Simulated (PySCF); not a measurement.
# C5H3F3S2: results and run times by method

C5H3F3S2 (SMILES FC(F)(F)c1ccc(S)s1) has 13 atoms, and is taken here as neutral and with spin multiplicity 1. A TDDFT calculation at the PBE0/def2-SVPD level (247 basis functions) finished in 98 s in PySCF, on 1 thread of an Arm Neoverse N1. Every run below took under five minutes.

Neighbour distances include: C–S 1.73 to 1.75 Å, C–F 1.34 to 1.35 Å, C–C 1.36 to 1.48 Å, S–H 1.33 Å. TDDFT calculations with polarisability and fields on a grid, run with PySCF 2.14.0 (with in-house routines). Settings: density fitting.

| Method | Basis | Lowest singlet excitation (eV) | HOMO–LUMO gap (eV) | Wall time | Hardware | Notes |
| --- | --- | --- | --- | --- | --- | --- |
| BLYP | pcSseg-0 (104 functions) | 4.52 | 3.67 | 20 s | 1 thread, Arm Neoverse V2 | 6 singlets and 2 triplets |
| PBE0 | def2-SVPD (247 functions) | 4.51 | 5.32 | 98 s | 1 thread, Arm Neoverse N1 | 6 singlets and 2 triplets |

No ratio is drawn from the two times, since the runs differ in hardware and settings.

Times are wall-clock times, each measured once on a host shared with other jobs, which makes it rough. Results belong to these settings; their convergence is not shown here.
